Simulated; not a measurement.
# AlBGeH6: results and run times by method

AlBGeH6 (SMILES [AlH2][BH][GeH3]) has 9 atoms, and is taken here as neutral and with spin multiplicity 1. A run at the CCSD(T)/def2-TZVPP level (205 basis functions) took 97 s, on 2 threads of an Arm Neoverse V1. Every run below took under five minutes.

Neighbour distances include: B–Ge 2.06 Å, Al–B 2.10 Å, Ge–H 1.54 Å, Al–H 1.59 Å. Single points, computed with an electronic-structure code. Each one ran with 2 threads of an Arm Neoverse V1.

| Method | Basis | Energy (hartree) | Correlation energy (hartree) | HOMO–LUMO gap (eV) | Dipole (D) | Wall time | Notes |
| --- | --- | --- | --- | --- | --- | --- | --- |
| LDA | def2-TZVPP (205 functions) | −2343.26227 | – | 2.39 | – | 1.5 s |  |
| revPBE-D4 | def2-TZVPP (205 functions) | −2347.62223 | – | 2.58 | – | 2.5 s |  |
| B97M-V | def2-TZVPP (205 functions) | −2347.40329 | – | 2.97 | – | 11 s |  |
| r²SCAN-D4 | def2-TZVPP (205 functions) | −2347.76923 | – | 3.02 | 0.58 | 5.5 s | also forces |
| HSE06-D4 | def2-TZVPP (205 functions) | −2347.40302 | – | 3.79 | – | 4.0 s |  |
| PBE0-D4 | def2-TZVPP (205 functions) | −2347.41181 | – | 4.56 | – | 3.6 s |  |
| ωB97X-V | def2-TZVPP (205 functions) | −2347.59444 | – | 9.03 | – | 11 s |  |
| PBE-QIDH | def2-TZVPP (205 functions) | −2346.98550 | – | – | – | 8.0 s | 15 frozen orbitals |
| MP2 | def2-QZVPP (396 functions) | −2346.18076 | −0.71876 | – | – | 28 s | 15 frozen orbitals |
| RPA@PBE | def2-TZVPP (205 functions) | −2346.17643 | −0.81999 | – | – | 6.5 s | 15 frozen orbitals |
| CCSD(T) | def2-TZVPP (205 functions) | −2345.91770 | −0.50608 | – | – | 97 s | 15 frozen orbitals |

With matching settings and hardware, PBE-QIDH/def2-TZVPP took about 5.3 times as long as LDA/def2-TZVPP, RPA@PBE/def2-TZVPP about 4.3 times and CCSD(T)/def2-TZVPP about 64 times. No ratio to LDA/def2-TZVPP is drawn for r²SCAN-D4/def2-TZVPP or MP2/def2-QZVPP, since the runs differ in settings.

The CCSD(T)/def2-TZVPP run was launched with `dft run in.yaml --threads 2 --pin off --events-out ev --progress --plain --max-ram 4352MiB`.

Times are wall-clock times, each measured once on a host shared with other jobs, which makes it rough. The times of the program are those of a development build of December 2026. Unless noted, its times include a search for a lower state from other starts. Results belong to these settings; their convergence is not shown here.
